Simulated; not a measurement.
# The cost of calculations on AlHOBrF

AlHOBrF has 5 atoms, and is taken here with a charge of +1 and with spin multiplicity 2. A run at the CCSD(T)/def2-QZVPP level (303 basis functions) took 23 s, on one NVIDIA H100 GPU and 2 threads of an AMD EPYC 7R13 (Zen 3). Every run below took under a minute.

Neighbour distances: Al–Br 2.23 Å, Al–F 1.63 Å, Al–O 1.68 Å, O–H 0.96 Å. Single points, computed with an electronic-structure code. Settings: unrestricted.

| Method | Basis | Energy (hartree) | Correlation energy (hartree) | Wall time | Hardware | Notes |
| --- | --- | --- | --- | --- | --- | --- |
| PBE-D4 | def2-TZVPP (166 functions) | −2991.45089 | – | 20 s | 2 threads, AMD EPYC 7R13 (Zen 3) |  |
| r²SCAN-D4 | def2-TZVPP (166 functions) | −2992.02454 | – | 42 s | 2 threads, AMD EPYC 7R13 (Zen 3) |  |
| B3LYP-D4 | def2-TZVPP (166 functions) | −2992.19024 | – | 22 s | 2 threads, AMD EPYC 7R13 (Zen 3) |  |
| PBE0-D4 | def2-TZVPP (166 functions) | −2991.54705 | – | 19 s | 2 threads, AMD EPYC 7R13 (Zen 3) |  |
| ωB97M-V | def2-TZVPP (166 functions) | −2991.92974 | – | 42 s | 2 threads, AMD EPYC 7R13 (Zen 3) |  |
| B2PLYP | def2-TZVPP (166 functions) | −2991.53840 | – | 25 s | 2 threads, AMD EPYC 7R13 (Zen 3) | 16 frozen orbitals |
| CCSD(T) | def2-TZVPP (166 functions) | −2989.97330 | −0.83837 | 5.5 s | 1 × NVIDIA H100 + 2 threads, AMD EPYC 7R13 (Zen 3) | 16 frozen orbitals |
| CCSD(T) | def2-QZVPP (303 functions) | −2990.38296 | −1.18191 | 23 s | 1 × NVIDIA H100 + 2 threads, AMD EPYC 7R13 (Zen 3) | 16 frozen orbitals |

No ratio to PBE-D4/def2-TZVPP is drawn for the higher levels, because of different hardware or settings or searches for a lower state.

The CCSD(T)/def2-QZVPP run was launched with `dft run in.yaml --threads 2 --pin off --events-out ev --progress --plain --max-ram 22528MiB --backend cuda --devices 0, --max-vram 18GiB`.

Each time is the wall time of a single run on a shared host, where other jobs can slow it. Other jobs may have used the GPU too. The program was a development build of December 2026, and later builds may differ in speed. Unless noted, its times include a search for a lower state from other starts. Results belong to these settings; their convergence is not shown here.
